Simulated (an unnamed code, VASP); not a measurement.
# Ga7Al3Sb10: PBEsol and HSE06

The system is an interface cell of composition Ga7Al3Sb10. A run at the HSE06 level (20 atoms, 4×4×1 k mesh) finished in 18 s in the unnamed code, on one NVIDIA GB200 GPU and 8 threads of an Arm Neoverse V2.

Cell: 20 atoms, edges of 4.354, 4.354 and 30.415 Å, angles of 90°. Single point with forces, populations and analysis of states, run with the unnamed code. Settings: plane waves to 420 eV with PAW; a 4×4×1 k mesh; no spin polarisation. HSE06 took 18 s on one NVIDIA GB200 GPU and 8 threads of an Arm Neoverse V2. Result: gap 1.09 eV, largest force 0.053 eV/Å.

The cell is the same as above. Single point with forces, stress and fields on a grid, computed with VASP 6.6.1. Settings: plane waves to 400 eV with PAW (Al, Ga_d, Sb); a 6×6×1 k mesh; no spin polarisation; PBEsol with 1 MPI rank on an Intel Xeon (Emerald Rapids). Result: gap 0.32 eV, largest force 0.023 eV/Å.

The HSE06 run was launched with `dft run in.yaml --threads 8 --pin off --max-ram 118750MiB --runs-dir r --events-out ev --progress --plain --backend cuda --devices 0, --max-vram 170GiB`.

Times are wall-clock times, each measured once on a shared host, where other jobs can slow it. Other jobs may have used the GPU too. The unnamed code was a development build of December 2026, and later builds may differ in speed. Gaps lie between the cell's highest filled and lowest empty level on the k mesh. Results belong to these settings; their convergence is not shown here.
